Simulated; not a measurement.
# Timings for Si22Sb: PBEsol and HSE06

The system is a supercell of composition Si22Sb. A run at the HSE06 level (23 atoms, 1×1×1 shifted k mesh) took 37 s, on one NVIDIA H100 GPU and 4 threads of an AMD EPYC 7R13 (Zen 3). Every run below took under a minute.

Cell: 23 atoms, edges of 7.683, 7.683 and 11.525 Å, angles of 60°, 20.92 Å³ per atom. Single point with forces, populations and analysis of states, computed with an electronic-structure code. Settings: plane waves to 420 eV with PAW; a 1×1×1 shifted k mesh; spin-polarised; symmetry off. HSE06 took 37 s on one NVIDIA H100 GPU and 4 threads of an AMD EPYC 7R13 (Zen 3). Result: largest force 0.423 eV/Å.

At one k point in this cell, the results of HSE06 may be off.

Starting cell: 23 atoms, edges of 7.683, 7.683 and 11.525 Å, angles of 60°, 20.92 Å³ per atom. Its atoms' positions may differ from those above. Relaxation of the atoms, computed with an electronic-structure code. Further output: populations. Settings: plane waves to 420 eV with PAW; a 1×1×1 shifted k mesh; spin-polarised; symmetry off. PBEsol took 36 s on one NVIDIA H100 GPU and 4 threads of an AMD EPYC 7R13 (Zen 3). Result: gap 0.21 eV, net moment 1.00 μB.

The HSE06 run was launched with `dft run in.yaml --threads 4 --pin off --max-ram 61750MiB --runs-dir r --events-out ev --progress --plain --backend cuda --devices 0, --max-vram 37GiB`.

Times are wall-clock times, each measured once on a host shared with other jobs, which makes it rough. Other jobs may have used the GPU too. The times of the program are those of a development build of December 2026. With spin, its times can include a search for a lower state. Gaps lie between the cell's highest filled and lowest empty level on the k mesh. The 1×1×1 mesh is coarse, and a denser one would cost more. The results hold for the settings shown, and need not be converged.
